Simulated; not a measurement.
# C2H5NO2Si at 3 levels of theory: results, times and hardware

C2H5NO2Si (SMILES O=CC(=O)N[SiH3]) has 11 atoms, and is taken here as neutral and with spin multiplicity 1. A run at the CCSD(T)/def2-SVP level (113 basis functions) took 24 s, on 2 threads of an AMD EPYC 7R43 (Zen 3). Every run below took under a minute.

Neighbour distances include: Si–N 1.78 Å, C–O 1.21 to 1.22 Å, C–N 1.36 Å, C–C 1.53 Å. Single points, computed with an electronic-structure code. Each run used 2 threads of an AMD EPYC 7R43 (Zen 3).

| Method | Basis | Energy (hartree) | Correlation energy (hartree) | Wall time | Notes |
| --- | --- | --- | --- | --- | --- |
| MP2 | def2-TZVPP (267 functions) | −573.00399 | −1.09664 | 14 s | 10 frozen orbitals |
| CCSD(T) | def2-SVP (113 functions) | −572.41819 | −0.95045 | 24 s | 10 frozen orbitals |

No cost ratio is given, since the runs differ in settings.

Another geometry was used too. Neighbour distances include: Si–N 1.76 Å, C–O 1.20 to 1.22 Å, C–N 1.34 Å, C–C 1.52 Å. Single point, computed with an electronic-structure code. Settings: def2-SVP (113 functions); no search from other starts. r²SCAN-D4 took 2.8 s on 2 threads of an AMD EPYC 7R43 (Zen 3). Result: energy −573.44686 hartree.

The CCSD(T)/def2-SVP run was launched with `dft run input.yaml --threads 2 --pin off --max-ram 4350MiB --events-out events.jsonl --progress --plain --runs-dir runs`.

Times are wall-clock times, each measured once on a host shared with other jobs, which makes it rough. The times of the program are those of a development build of December 2026. Unless noted, its times include a search for a lower state from other starts. The results hold for the settings shown, and need not be converged.
